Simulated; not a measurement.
# How long does PBE0 take for C4H14Si4?

C4H14Si4 has 22 atoms, and is taken here as neutral and with spin multiplicity 3, which need not be its ground state. A run at the PBE0-D4/def2-TZVP level (356 basis functions) needed 83 s, on 4 threads of an Arm Neoverse V2. Every run below took under five minutes.

Neighbour distances: Si–C 1.90 to 1.91 Å, Si–H 1.51 Å, C–H 1.11 Å. Single points, computed with an electronic-structure code. Settings: def2-TZVP (356 functions); unrestricted; no search from other starts. Each run used 4 threads of an Arm Neoverse V2.

| Method | Energy (hartree) | Wall time | Notes |
| --- | --- | --- | --- |
| PBE-D4 | −1317.95944 | 49 s | started from an earlier run |
| PBE0-D4 | −1318.08481 | 83 s |  |

No ratio is drawn from the two times, since the runs differ in settings.

The PBE0-D4 run was launched with `dft run in.yaml --threads 4 --pin off --events-out ev --progress --plain --max-ram 4787MiB`.

Each time is the wall time of a single run on a host shared with other jobs, which makes it rough. The program was a development build of December 2026, and later builds may differ in speed. The results hold for the settings shown, and need not be converged.
